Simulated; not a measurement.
What wPBEh and B97 cost for C2H3ClFN

C2H3ClFN has 8 atoms, and is taken here with a charge of +1 and with spin multiplicity 2. A run at the B97/6-31++G** level (112 basis functions) finished in 44 s, on 2 threads of an Arm Neoverse V1.

Neighbour distances: C–Cl 1.71 Å, C–F 1.34 Å, C–N 1.23 to 1.44 Å, C–H 1.09 Å. Single points, computed with an electronic-structure code. Settings: unrestricted. Hardware for each run: 2 threads of an Arm Neoverse V1.

Method   Basis                      Energy (hartree)  Wall time  Notes
wPBEh    cc-pVTZ (196 functions)    −692.14677        46 s
B97      6-31++G** (112 functions)  −692.25712        44 s       also forces
ωB97X-V  def2-SVP (89 functions)    −691.93201        25 s       also forces

No ratio to wPBEh/cc-pVTZ is drawn for B97/6-31++G** or ωB97X-V/def2-SVP, since the runs differ in settings.

The B97/6-31++G** run was launched with:
    dft run in.yaml --threads 2 --pin off --events-out ev --progress --plain --max-ram 4352MiB

Times are wall-clock times, each measured once on a host shared with other jobs, which makes it rough. The times of the program are those of a development build of December 2026. Unless noted, its times include a search for a lower state from other starts. Results belong to these settings; their convergence is not shown here.
